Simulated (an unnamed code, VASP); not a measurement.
# Timings for MgPtBr4: r²SCAN

The system is a crystal of composition MgPtBr4. A relaxation of cell and atoms at the r²SCAN+rVV10 level (6 atoms, 4×4×4 k mesh) needed 2.6 min in the unnamed code, on 2 threads of an Arm Neoverse V2.

Starting cell: 6 atoms, space group Immm, edges of 6.657 Å, angles of 114.8°, 112.2° and 101.6°, 37.31 Å³ per atom. Relaxation of cell and atoms, run with the unnamed code. Settings: plane waves to 500 eV with PAW; a 4×4×4 k mesh; no spin polarisation. r²SCAN+rVV10 took 2.6 min on 2 threads of an Arm Neoverse V2. Result: relaxed volume 33.42 Å³/atom, gap 1.59 eV.

The cell is the same as at the start above. Single point with forces and stress, computed with VASP 6.6.1. Settings: plane waves to 600 eV with PAW (Br, Mg, Pt); a 6×6×6 k mesh; no spin polarisation; PBEsol with 1 MPI rank on an Intel Xeon. Result: gap 1.46 eV, pressure 0.0 GPa, largest force 0.009 eV/Å.

The r²SCAN+rVV10 run was launched with `dft run input.yaml --threads 2 --pin off --max-ram 2211MiB --backend cpu --events-out ev --progress --plain --runs-dir out`.

Times are wall-clock times, each measured once on a shared host, where other jobs can slow it. The unnamed code was a development build of December 2026, and later builds may differ in speed. Gaps are read on the k mesh, which can miss the band edges. Results belong to these settings; their convergence is not shown here.
